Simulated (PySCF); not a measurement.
# Timings for C5H11O3: TPSS, B3LYP and more

C5H11O3 (SMILES COC(OC)C(C)[O-]) has 19 atoms, and is taken here with a charge of −1 and with spin multiplicity 1. A run at the B3LYP-D3(BJ)/ma-def2-SVP level (199 basis functions) finished in 33 s in PySCF, on 1 thread of an Intel Xeon at 2.7 GHz. Every run below took under a minute.

Neighbour distances: C–O 1.32 to 1.41 Å, C–C 1.55 Å, C–H 1.10 to 1.15 Å. Single points, computed with PySCF 2.14.0 (with in-house routines). Settings: density fitting. Each run used 1 thread of an Intel Xeon at 2.7 GHz.
- TPSS-D3(BJ) (6-31G, 94 functions; continuum solvent, cyclohexane): 6.9 s; energy −422.77047 hartree, HOMO–LUMO gap 4.68 eV
- B3LYP-D3(BJ) (ma-def2-SVP, 199 functions): 33 s; energy −422.53190 hartree, HOMO–LUMO gap 3.19 eV
- ωB97X-D3(BJ) (pcseg-1, 167 functions): 22 s; energy −422.85448 hartree, HOMO–LUMO gap 9.17 eV

No ratio to TPSS-D3(BJ)/6-31G is drawn for B3LYP-D3(BJ)/ma-def2-SVP or ωB97X-D3(BJ)/pcseg-1, since the runs differ in settings.

Times are wall-clock times, each measured once on a shared host, where other jobs can slow it. The results hold for the settings shown, and need not be converged.
